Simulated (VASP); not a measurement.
# The cost of calculations on FeO

The system is a periodic cell of composition FeO. A run at the r²SCAN level (4 atoms, 3×3×3 k mesh) finished in 2.4 min in VASP, with 1 MPI rank on an Intel Xeon Platinum 8488C (Sapphire Rapids).

Starting cell: 4 atoms, edges of 5.303 Å, angles of 33.6°, 10.15 Å³ per atom. Relaxation of the atoms, computed with VASP 6.6.1. Further output: populations. Settings: plane waves to 520 eV with PAW (Fe, O); a 4×4×4 k mesh; spin-polarised. PBE+U (U = 4 eV on Fe) took 6.4 min with 1 MPI rank on an Intel Xeon Platinum 8375C (Ice Lake). Result: net moment 8.03 μB.

Another cell: 4 atoms, edges of 5.266 Å, angles of 33.6°, 9.94 Å³ per atom. Single point with forces, stress, populations and fields on a grid, computed with VASP 6.6.1. Settings: plane waves to 660 eV with PAW (Fe, O); a 3×3×3 k mesh; spin-polarised. r²SCAN took 2.4 min with 1 MPI rank on an Intel Xeon Platinum 8488C (Sapphire Rapids). Result: no gap, pressure −4.3 GPa, largest force 0.617 eV/Å.

The forces show that the atoms are well away from equilibrium. The time of r²SCAN includes a first step with PBE, which took 41 s.

Each step of the r²SCAN run was launched with `mpirun -np 1 vasp_std > vasp.out`.

Each time is the wall time of a single run on a shared host, where other jobs can slow it. The 3×3×3 mesh is coarse, and a denser one would cost more. The results hold for the settings shown, and need not be converged.
